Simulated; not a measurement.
# The cost of calculations on LuLaN2

The system is a crystal of composition LuLaN2. A run at the r²SCAN level (8 atoms, 8×8×8 k mesh) needed 30 s, on 2 threads of an Arm Neoverse V2.

Cell: 8 atoms, space group I4_1/amd, edges of 6.167 Å, angles of 131.8°, 131.8° and 70.5°, 15.96 Å³ per atom. Single points with forces, stress and bands on a path, computed with an electronic-structure code. Settings: an 8×8×8 k mesh; no spin polarisation. Each one ran with 2 threads of an Arm Neoverse V2.

| Method | Basis | Gap (eV) | Pressure (GPa) | Largest force (eV/Å) | Wall time |
| --- | --- | --- | --- | --- | --- |
| PBE | PAW, 420 eV | none | 1.3 | 0.074 | 16 s |
| r²SCAN | PAW, 500 eV | 0.11 | 0.0 | 0.002 | 30 s |

No cost ratio is given, since the runs differ in settings.

The r²SCAN run was launched with `dft run input.yaml --threads 2 --pin off --max-ram 3686MiB --backend cpu --events-out ev --progress --plain --runs-dir out`.

Each time is the wall time of a single run on a shared host, where other jobs can slow it. The times of the program are those of a development build of December 2026. Gaps are read on the k mesh, which can miss the band edges. Results belong to these settings; their convergence is not shown here.
